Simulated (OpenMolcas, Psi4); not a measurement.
Timings for C2HFN: SVWN5, CCSD(T) and more

C2HFN (SMILES Fc1[cH+]n1) has 5 atoms, and is taken here with a charge of +1 and with spin multiplicity 1. A run at the CCSD(T)/aug-cc-pVDZ level (101 basis functions) finished in 29 s in Psi4, on 1 thread of an Intel Xeon 6975P-C (Granite Rapids).

Neighbour distances: C–F 1.24 Å, C–N 1.33 to 1.34 Å, C–C 1.37 Å, C–H 1.08 Å. Single points, run with Psi4 1.11.

Method     Basis                        Energy (hartree)  Correlation energy (hartree)  HOMO–LUMO gap (eV)  Wall time  Hardware                                               Notes
SVWN5      aug-cc-pVDZ (101 functions)  −229.21078        –                             4.05                11 s       1 thread, Intel Xeon 6975P-C (Granite Rapids)          also forces
CAM-B3LYP  aug-cc-pVDZ (101 functions)  −230.89309        –                             9.92                30 s       1 thread, Intel Xeon Platinum 8259CL (Cascade Lake)
MP4        6-31G* (62 functions)        −230.51984        −0.58948                      –                   6.6 s      1 thread, Intel Xeon Platinum 8259CL (Cascade Lake)    4 frozen orbitals; sfX2C; Cartesian functions
CCSD       aug-cc-pVDZ (101 functions)  −230.42323        −0.59978                      –                   34 s       1 thread, Intel Xeon Platinum 8488C (Sapphire Rapids)  4 frozen orbitals
CCSD(T)    aug-cc-pVDZ (101 functions)  −230.44764        −0.62418                      –                   29 s       1 thread, Intel Xeon 6975P-C (Granite Rapids)          4 frozen orbitals

No ratio to SVWN5/aug-cc-pVDZ is drawn for the higher levels, since the runs differ in hardware or settings.

The geometry is the same as above. Single points, run with OpenMolcas 26.06. Each one ran with 1 thread of an Arm Neoverse V1.

Method  Basis                    Energy (hartree)  Correlation energy (hartree)  HOMO–LUMO gap (eV)  Notes
HF      def2-SVP (61 functions)  −229.60726        –                             16.02               also forces
PBE0    def2-SVP (61 functions)  −230.53790        –                             7.12                also forces
MP2     pc-2 (134 functions)     −230.57013        −0.68692                      –                   4 frozen orbitals

The CCSD(T)/aug-cc-pVDZ run was launched with:
    psi4 -n 1 c2hfn.in c2hfn.out

Times are wall-clock times, each measured once on a host shared with other jobs, which makes it rough. The results hold for the settings shown, and need not be converged.
